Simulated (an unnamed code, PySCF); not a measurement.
# How long does CCSD(T) take for C6H6?

C6H6 (SMILES C#CC(=C)C=C) has 12 atoms, and is taken here as neutral and with spin multiplicity 1. A run at the CCSD(T)/def2-SVP level (114 basis functions) needed 33 s in the unnamed code, on 2 threads of an Intel Xeon at 2.5 GHz (Skylake/Cascade Lake).

Neighbour distances: C–C 1.20 to 1.46 Å, C–H 1.05 to 1.08 Å. NMR calculations, computed with PySCF 2.14.0 (with in-house routines). Settings: density fitting. Each run used 1 thread of an Arm Neoverse V2.

| Method | Basis | Mean C shielding (ppm) | Mean H shielding (ppm) | HOMO–LUMO gap (eV) | Notes |
| --- | --- | --- | --- | --- | --- |
| PBE | pcSseg-1 (132 functions) | 63.8 | 25.93 | 3.71 | continuum solvent, acetonitrile |
| PBE0 | 6-31++G** (144 functions) | 88.1 | 26.30 | 5.47 |  |

Another geometry was used too. Neighbour distances: C–C 1.22 to 1.47 Å, C–H 1.07 to 1.10 Å. Single points, run with the unnamed code. Each run used 2 threads of an Intel Xeon at 2.5 GHz (Skylake/Cascade Lake).

| Method | Basis | Energy (hartree) | Correlation energy (hartree) | Wall time | Notes |
| --- | --- | --- | --- | --- | --- |
| MP2 | def2-TZVPP (270 functions) | −231.61998 | −0.94232 | 37 s | 6 frozen orbitals |
| CCSD(T) | def2-SVP (114 functions) | −231.28576 | −0.86360 | 33 s | 6 frozen orbitals |

No cost ratio is given, since the runs differ in settings.

Neighbour distances: C–C 1.20 to 1.46 Å, C–H 1.05 to 1.08 Å. Single point, run with the unnamed code. Settings: def2-SVP (114 functions); no search from other starts. r²SCAN-D4 took 3.6 s on 2 threads of an Intel Xeon at 2.5 GHz (Skylake/Cascade Lake). Result: energy −231.81458 hartree, HOMO–LUMO gap 4.00 eV.

The CCSD(T)/def2-SVP run was launched with `dft run input.yaml --threads 2 --pin off --max-ram 5220MiB --events-out events.jsonl --progress --plain --runs-dir runs`.

Times are wall-clock times, each measured once on a host shared with other jobs, which makes it rough. The times of the unnamed code are those of a development build of December 2026. Unless noted, its times include a search for a lower state from other starts. Results belong to these settings; their convergence is not shown here.
